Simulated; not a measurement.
# Timings for In2N3: PBE, MP2 and more

In2N3 has 5 atoms, and is taken here with a charge of −1 and with spin multiplicity 3, which need not be its ground state. A run at the MP2/def2-TZVPD level (223 basis functions) finished in 22 s, on 4 threads of an Arm Neoverse V1, building on an earlier run. Every run below took under a minute.

Neighbour distances: In–N 2.15 to 2.65 Å, N–N 1.12 Å. Single points, computed with an electronic-structure code. Settings: unrestricted; no search from other starts. Each run used 4 threads of an Arm Neoverse V1.

| Method | Basis | Energy (hartree) | Correlation energy (hartree) | Wall time | Notes |
| --- | --- | --- | --- | --- | --- |
| PBE-D4 | def2-TZVPD (223 functions) | −544.37731 | – | 21 s | core potential; started from an earlier run |
| r²SCAN-D4 | def2-TZVPD (223 functions) | −544.59189 | – | 35 s | core potential; started from an earlier run |
| HF | STO-3G (69 functions) | −11526.66496 | – | 3.2 s |  |
| CAM-B3LYP-D4 | def2-TZVPD (223 functions) | −544.41661 | – | 22 s | core potential; started from an earlier run |
| PBE0-D4 | def2-TZVPD (223 functions) | −544.34261 | – | 24 s | core potential; started from an earlier run |
| r²SCAN0-D4 | def2-TZVPD (223 functions) | −544.48284 | – | 42 s | core potential; started from an earlier run |
| MP2 | def2-TZVPD (223 functions) | −542.85608 | −1.05327 | 22 s | 11 frozen orbitals; core potential; started from an earlier run |

No ratio to PBE-D4/def2-TZVPD is drawn for the higher levels, because of a start from an earlier run. The highest filled level lies above zero in at least one run, where the extra charge is then held only by the finite basis. ⟨S²⟩ of the unrestricted determinant reaches 3.08, against 2.00 for a pure spin state.

The MP2/def2-TZVPD run was launched with `dft run in.yaml --threads 4 --pin off --events-out ev --progress --plain --max-ram 4787MiB`.

Each time is the wall time of a single run on a host shared with other jobs, which makes it rough. The program was a development build of December 2026, and later builds may differ in speed. The results hold for the settings shown, and need not be converged.
